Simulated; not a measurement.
# What HF and r²SCAN cost for C6H11Cl

C6H11Cl (SMILES CCCC1CC1Cl) has 18 atoms, and is taken here as neutral and with spin multiplicity 1. A run at the r²SCAN-D4/def2-SVP level (157 basis functions) needed 2.5 s, on 4 threads of an Arm Neoverse V1. Every run below took under ten seconds.

Neighbour distances: C–Cl 1.76 Å, C–C 1.50 to 1.53 Å, C–H 1.08 to 1.09 Å. Single points, computed with an electronic-structure code. Each one ran with 4 threads of an Arm Neoverse V1.
- r²SCAN-D4 (def2-SVP, 157 functions; no search from other starts): 2.5 s; energy −694.94269 hartree
- HF (STO-3G, 50 functions): 0.22 s; energy −685.40803 hartree

No cost ratio is given, since the runs differ in settings.

The r²SCAN-D4/def2-SVP run was launched with `dft run input.yaml --threads 4 --pin off --max-ram 7830MiB --events-out events.jsonl --progress --plain --runs-dir runs`.

Times are wall-clock times, each measured once on a shared host, where other jobs can slow it. The times of the program are those of a development build of December 2026. Unless noted, its times include a search for a lower state from other starts. The results hold for the settings shown, and need not be converged.
